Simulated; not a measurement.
What LDA and CCSD(T) cost for C6H10F2Ge

C6H10F2Ge (SMILES C=C[CH2][Ge]([F])([F])[CH2]C=C) has 19 atoms, and is taken here as neutral and with spin multiplicity 1. A run at the CCSD(T)/def2-TZVPP level (436 basis functions) finished in 35 s, on one NVIDIA H100 GPU and 4 threads of an AMD EPYC 7R13 (Zen 3).

Neighbour distances: Ge–F 1.74 Å, Ge–C 1.95 Å, C–C 1.33 to 1.49 Å, C–H 1.08 to 1.09 Å. Single points, computed with an electronic-structure code. Each one ran with one NVIDIA H100 GPU and 4 threads of an AMD EPYC 7R13 (Zen 3).

Method     Basis                       Energy (hartree)  Correlation energy (hartree)  HOMO–LUMO gap (eV)  Dipole (D)  Wall time  Notes
LDA        def2-TZVPP (436 functions)  −2504.94633       –                             4.65                –           4.2 s
BLYP-D4    def2-TZVPP (436 functions)  −2511.53649       –                             4.70                –           2.6 s
B97M-V     def2-TZVPP (436 functions)  −2511.13164       –                             5.24                –           3.5 s
r²SCAN-D4  def2-TZVPP (436 functions)  −2511.35128       –                             5.17                2.99        3.6 s      also forces
B3LYP      def2-TZVPP (436 functions)  −2511.63582       –                             –                   –           2.6 s
HSE06-D4   def2-TZVPP (436 functions)  −2510.82866       –                             6.06                –           4.0 s
PBE0-D4    def2-TZVPP (436 functions)  −2510.85120       –                             6.84                –           2.6 s
B2PLYP     def2-TZVPP (436 functions)  −2510.89237       –                             –                   –           3.8 s      17 frozen orbitals
MP2        def2-QZVPP (845 functions)  −2509.68910       −2.11425                      –                   –           8.0 s      17 frozen orbitals
RPA@PBE    def2-TZVPP (436 functions)  −2510.15281       −2.75305                      –                   –           3.6 s      17 frozen orbitals
CCSD(T)    def2-TZVPP (436 functions)  −2509.37276       −1.85957                      –                   –           35 s       17 frozen orbitals

No ratio to LDA/def2-TZVPP is drawn for the higher levels, because of different settings or a GPU on a shared host.

The CCSD(T)/def2-TZVPP run was launched with:
    dft run in.yaml --threads 4 --pin off --events-out ev --progress --plain --max-ram 46080MiB --backend cuda --devices 0, --max-vram 37GiB

Times are wall-clock times, each measured once on a shared host, where other jobs can slow it. Other jobs may have used the GPU too. The program was a development build of December 2026, and later builds may differ in speed. Unless noted, its times include a search for a lower state from other starts. Results belong to these settings; their convergence is not shown here.
